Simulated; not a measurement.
CCl2Si: results and run times by method

CCl2Si has 4 atoms, and is taken here as neutral and with spin multiplicity 1. A run at the CCSD(T)/def2-TZVPP level (157 basis functions) took 18 s, on 2 threads of an Arm Neoverse V2.

Neighbour distances: Si–Cl 2.55 Å, C–Cl 1.68 to 1.81 Å, Si–C 1.72 Å. Single points, run with an electronic-structure code. Settings: def2-TZVPP (157 functions). Each one ran with 2 threads of an Arm Neoverse V2.

Method     Energy (hartree)  Correlation energy (hartree)  HOMO–LUMO gap (eV)  Wall time  Notes
PBE-D4     −1247.40047       –                             –                   1.4 s
r²SCAN-D4  −1247.84477       –                             –                   3.7 s
B3LYP-D4   −1248.00960       –                             –                   2.3 s
PBE0-D4    −1247.48941       –                             3.76                2.0 s
ωB97M-V    −1247.88506       –                             –                   7.5 s
CCSD(T)    −1246.44476       −0.70927                      –                   18 s       16 frozen orbitals

On like hardware and at like settings, r²SCAN-D4 took about 2.6 times as long as PBE-D4, ωB97M-V about 5.2 times and CCSD(T) about 12 times.

The CCSD(T) run was launched with:
    dft run in.yaml --threads 2 --pin off --events-out ev --progress --plain --max-ram 4352MiB

Times are wall-clock times, each measured once on a shared host, where other jobs can slow it. The times of the program are those of a development build of December 2026. Unless noted, its times include a search for a lower state from other starts. Results belong to these settings; their convergence is not shown here.
